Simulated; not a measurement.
# CH3FOZn at 2 levels of theory: results, times and hardware

CH3FOZn has 7 atoms, and is taken here as neutral and with spin multiplicity 1. A run at the r²SCAN-D4/def2-SVP level (88 basis functions) took 1.6 s, on 2 threads of an Arm Neoverse V2. Every run below took under ten seconds.

Neighbour distances include: Zn–O 2.33 Å, C–F 1.34 Å, C–O 1.18 Å, Zn–H 1.50 Å. Single points, run with an electronic-structure code. Each one ran with 2 threads of an Arm Neoverse V2.
- r²SCAN-D4 (def2-SVP, 88 functions; no search from other starts): 1.6 s; energy −1993.79054 hartree
- HF (STO-3G, 36 functions): 0.96 s; energy −1968.12495 hartree

No ratio is drawn from the two times, since the runs differ in settings.

The r²SCAN-D4/def2-SVP run was launched with `dft run input.yaml --threads 2 --pin off --max-ram 4350MiB --events-out events.jsonl --progress --plain --runs-dir runs`.

Each time is the wall time of a single run on a host shared with other jobs, which makes it rough. The times of the program are those of a development build of December 2026. Unless noted, its times include a search for a lower state from other starts. Results belong to these settings; their convergence is not shown here.
